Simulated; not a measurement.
# In3BiSb2 at 3 levels of theory: results, times and hardware

The system is a crystal of composition In3BiSb2. A run at the HSE06 level (6 atoms, 4×4×4 k mesh) finished in 2.2 min, on 4 threads of an Arm Neoverse V1. Every run below took under five minutes.

Cell: 6 atoms, space group I-4m2, edges of 10.473 Å, angles of 154.2°, 154.2° and 36.9°, 36.31 Å³ per atom. Single points with forces and stress, computed with an electronic-structure code. Settings: no spin polarisation.

| Method | Basis | k mesh | Gap (eV) | Pressure (GPa) | Largest force (eV/Å) | Wall time | Hardware | Notes |
| --- | --- | --- | --- | --- | --- | --- | --- | --- |
| PBE | PAW, 420 eV | 8×8×8 | none | 1.4 | 0.019 | 35 s | 2 threads, Arm Neoverse V2 | also bands on a path |
| r²SCAN | PAW, 500 eV | 6×6×6 | none | 0.0 | 0.002 | 30 s | 2 threads, Arm Neoverse V2 |  |
| HSE06 | PAW, 420 eV | 4×4×4 | none | 0.0 | 0.015 | 2.2 min | 4 threads, Arm Neoverse V1 |  |

No ratio to PBE is drawn for r²SCAN or HSE06, since the runs differ in hardware or settings.

The HSE06 run was launched with `dft run input.yaml --threads 4 --pin off --max-ram 4608MiB --backend cpu --events-out ev --progress --plain --runs-dir out`.

Times are wall-clock times, each measured once on a shared host, where other jobs can slow it. The times of the program are those of a development build of December 2026. The 4×4×4 mesh is coarse, and a denser one would cost more. The results hold for the settings shown, and need not be converged.
